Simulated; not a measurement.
# The cost of calculations on HfCrAgS4

The system is a crystal of composition HfCrAgS4. A run at the r²SCAN level (14 atoms, 5×5×5 k mesh) finished in 7.7 min, on 1 thread of an Arm Neoverse V2.

Cell: 14 atoms, space group Imma, edges of 7.403 Å, angles of 119.8°, 119.7° and 90.4°, 20.57 Å³ per atom. Single points with forces, stress, populations and field gradients, run with an electronic-structure code. Settings: a 5×5×5 k mesh; spin-polarised. Each one ran with 1 thread of an Arm Neoverse V2.
- PBE (plane waves to 420 eV with PAW): 3.7 min; gap 0.59 eV, pressure 0.2 GPa, largest force 0.127 eV/Å, net moment 6.00 μB
- r²SCAN (plane waves to 500 eV with PAW): 7.7 min; gap 0.91 eV, pressure −0.5 GPa, largest force 0.140 eV/Å, net moment 6.00 μB

No cost ratio is given, since the runs differ in settings.

The r²SCAN run was launched with `dft run input.yaml --threads 1 --pin off --max-ram 3072MiB --backend cpu --events-out ev --progress --plain --runs-dir out`.

Each time is the wall time of a single run on a host shared with other jobs, which makes it rough. The program was a development build of December 2026, and later builds may differ in speed. With spin, its times can include a search for a lower state. Gaps are read on the k mesh, which can miss the band edges. The results hold for the settings shown, and need not be converged.
